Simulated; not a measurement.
What r²SCAN and CCSD(T) cost for C7H5NO

C7H5NO (SMILES C#Cc1ccn(C=O)c1) has 14 atoms, and is taken here as neutral and with spin multiplicity 1. A run at the CCSD(T)/def2-SVP level (151 basis functions) needed 1.9 min, on 2 threads of an Intel Xeon at 2.5 GHz (Skylake/Cascade Lake).

Neighbour distances: C–O 1.20 Å, C–N 1.39 to 1.40 Å, C–C 1.21 to 1.45 Å, C–H 1.07 to 1.11 Å. Single points, run with an electronic-structure code. Each one ran with 2 threads of an Intel Xeon at 2.5 GHz (Skylake/Cascade Lake).

Method   Basis                       Energy (hartree)  Correlation energy (hartree)  Wall time  Notes
MP2      def2-TZVPP (349 functions)  −398.87839        −1.50706                      46 s       9 frozen orbitals
CCSD(T)  def2-SVP (151 functions)    −398.25165        −1.32697                      1.9 min    9 frozen orbitals

No cost ratio is given, since the runs differ in settings.

Another geometry was used too. Neighbour distances: C–O 1.20 Å, C–N 1.37 to 1.38 Å, C–C 1.20 to 1.44 Å, C–H 1.05 to 1.11 Å. Single point, run with an electronic-structure code. Settings: def2-SVP (151 functions); no search from other starts. r²SCAN-D4 took 5.4 s on 2 threads of an Intel Xeon at 2.5 GHz (Skylake/Cascade Lake). Result: energy −399.13273 hartree, HOMO–LUMO gap 3.67 eV.

The CCSD(T)/def2-SVP run was launched with:
    dft run input.yaml --threads 2 --pin off --max-ram 5220MiB --events-out events.jsonl --progress --plain --runs-dir runs

Each time is the wall time of a single run on a host shared with other jobs, which makes it rough. The times of the program are those of a development build of December 2026. Unless noted, its times include a search for a lower state from other starts. Results belong to these settings; their convergence is not shown here.
